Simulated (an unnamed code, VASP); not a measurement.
What PBE and r²SCAN cost for SnTeS4

The system is a crystal of composition SnTeS4. A run at the r²SCAN level (6 atoms, 4×8×4 k mesh) finished in 31 s in the unnamed code, on 1 thread of an Intel Xeon at 2.7 GHz.

Cell: 6 atoms, space group P2/m, edges of 6.889, 3.765 and 6.544 Å, angles of 90°, 90.1° and 90°, 28.28 Å³ per atom. Single points with forces and stress, computed with the unnamed code. Settings: a 4×8×4 k mesh; no spin polarisation. Hardware for each run: 1 thread of an Intel Xeon at 2.7 GHz.

Method  Basis        Gap (eV)  Pressure (GPa)  Largest force (eV/Å)  Wall time  Notes
PBE     PAW, 420 eV  0.82      0.0             0.001                 2.2 min    also bands on a path, DOS, Bader charges, populations and fields on a grid
r²SCAN  PAW, 500 eV  0.98      −1.4            0.208                 31 s

No ratio is drawn from the two times, since the runs differ in settings.

Starting cell: 6 atoms, space group P2/m, edges of 5.997, 3.716 and 6.437 Å, angles of 90°, 89.8° and 90°, 23.90 Å³ per atom. Relaxation of cell and atoms, computed with VASP 6.6.1. Settings: plane waves to 550 eV with PAW (S, Sn_d, Te); a 4×6×4 k mesh; no spin polarisation; r²SCAN+rVV10. Result: relaxed volume 23.94 Å³/atom, gap 0.90 eV.

r²SCAN+rVV10 includes a first relaxation with PBE.

The r²SCAN run was launched with:
    dft run input.yaml --threads 1 --pin off --max-ram 2560MiB --backend cpu --events-out ev --progress --plain --runs-dir out

Times are wall-clock times, each measured once on a host shared with other jobs, which makes it rough. The times of the unnamed code are those of a development build of December 2026. Gaps are read on the k mesh, which can miss the band edges. The results hold for the settings shown, and need not be converged.
